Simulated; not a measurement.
# The cost of calculations on HfB12

HfB12 has 13 atoms, and is taken here with a charge of −1 and with spin multiplicity 2. A run at the PBE0-D4/def2-TZVP level (412 basis functions) took 56 s, on 4 threads of an Arm Neoverse V2.

Neighbour distances: Hf–B 2.33 to 2.73 Å, B–B 1.55 to 1.85 Å. Single points, run with an electronic-structure code. Settings: def2-TZVP (412 functions); unrestricted; no search from other starts; core potential. Each run used 4 threads of an Arm Neoverse V2.
- PBE-D4 (started from an earlier run): 19 s; energy −345.82308 hartree
- r²SCAN-D4 (started from an earlier run): 50 s; energy −346.07317 hartree
- PBE0-D4: 56 s; energy −345.82269 hartree

No ratio to PBE-D4 is drawn for r²SCAN-D4 or PBE0-D4, because of different settings or a start from an earlier run.

The PBE0-D4 run was launched with `dft run in.yaml --threads 4 --pin off --events-out ev --progress --plain --max-ram 6963MiB`.

Times are wall-clock times, each measured once on a shared host, where other jobs can slow it. The times of the program are those of a development build of December 2026. The results hold for the settings shown, and need not be converged.
